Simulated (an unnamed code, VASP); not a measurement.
# How long does HSE06 take for Al3BAs4?

The system is a crystal of composition Al3BAs4. A run at the HSE06 level (8 atoms, 4×4×4 k mesh) needed 48 s in the unnamed code, on 4 threads of an Intel Xeon Platinum 8581C (Emerald Rapids).

Cell: 8 atoms, space group P-43m, edges of 5.468 Å, angles of 90°, 20.44 Å³ per atom. Single points with forces and stress, computed with the unnamed code. Settings: no spin polarisation.

| Method | Basis | k mesh | Gap (eV) | Pressure (GPa) | Largest force (eV/Å) | Wall time | Hardware | Notes |
| --- | --- | --- | --- | --- | --- | --- | --- | --- |
| PBE | PAW, 420 eV | 6×6×6 | 0.58 | 1.9 | 0.134 | 4.0 s | 4 threads, Intel Xeon Platinum 8581C (Emerald Rapids) | also bands on a path and fields on a grid |
| r²SCAN | PAW, 500 eV | 4×4×4 | 0.83 | 0.0 | 0.001 | 8.5 s | 2 threads, Arm Neoverse V1 |  |
| HSE06 | PAW, 420 eV | 4×4×4 | 1.23 | −0.1 | 0.108 | 48 s | 4 threads, Intel Xeon Platinum 8581C (Emerald Rapids) | also bands on a path and fields on a grid |
| PBE0 | PAW, 420 eV | 4×4×4 | 1.86 | −0.2 | 0.101 | 51 s | 4 threads, Intel Xeon Platinum 8581C (Emerald Rapids) | also bands on a path |

No ratio to PBE is drawn for r²SCAN, HSE06 or PBE0, since the runs differ in hardware or settings.

Starting cell: 8 atoms, space group P-43m, edges of 5.509 Å, angles of 90°, 20.90 Å³ per atom. Relaxation of cell and atoms, run with VASP 6.6.1. Settings: plane waves to 550 eV with PAW (Al, As, B); a 4×4×4 k mesh; no spin polarisation. r²SCAN result: relaxed volume 20.44 Å³/atom, gap 0.83 eV.

r²SCAN includes a first relaxation with PBE.

The HSE06 run was launched with `dft run input.yaml --threads 4 --pin off --max-ram 6451MiB --backend cpu --events-out ev --progress --plain --runs-dir out`.

Times are wall-clock times, each measured once on a host shared with other jobs, which makes it rough. The unnamed code was a development build of December 2026, and later builds may differ in speed. Gaps are read on the k mesh, which can miss the band edges. Results belong to these settings; their convergence is not shown here.
